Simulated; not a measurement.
# How long does CCSD(T) take for CH3BOS?

CH3BOS has 7 atoms, and is taken here as neutral and with spin multiplicity 1. A run at the CCSD(T)/def2-TZVPP level (177 basis functions) finished in 43 s, on 2 threads of an Arm Neoverse V2. Every run below took under a minute.

Neighbour distances include: S–O 1.65 Å, C–O 1.43 Å, B–C 1.61 Å, S–H 1.35 Å. Single points, run with an electronic-structure code. Settings: def2-TZVPP (177 functions). Each run used 2 threads of an Arm Neoverse V2.
- PBE-D4: 2.1 s; energy −537.72740 hartree
- r²SCAN-D4: 3.8 s; energy −537.95412 hartree
- B3LYP-D4: 2.4 s; energy −538.09539 hartree
- PBE0-D4: 2.5 s; energy −537.76262 hartree, HOMO–LUMO gap 3.67 eV
- ωB97M-V: 8.5 s; energy −537.99362 hartree
- CCSD(T) (8 frozen orbitals): 43 s; energy −537.31020 hartree, correlation energy −0.72812 hartree

At the same numerical settings on the same kind of machine, r²SCAN-D4 took about 1.7 times as long as PBE-D4, ωB97M-V about 4.0 times and CCSD(T) about 20 times.

The CCSD(T) run was launched with `dft run in.yaml --threads 2 --pin off --events-out ev --progress --plain --max-ram 4352MiB`.

Each time is the wall time of a single run on a shared host, where other jobs can slow it. The program was a development build of December 2026, and later builds may differ in speed. Unless noted, its times include a search for a lower state from other starts. Results belong to these settings; their convergence is not shown here.
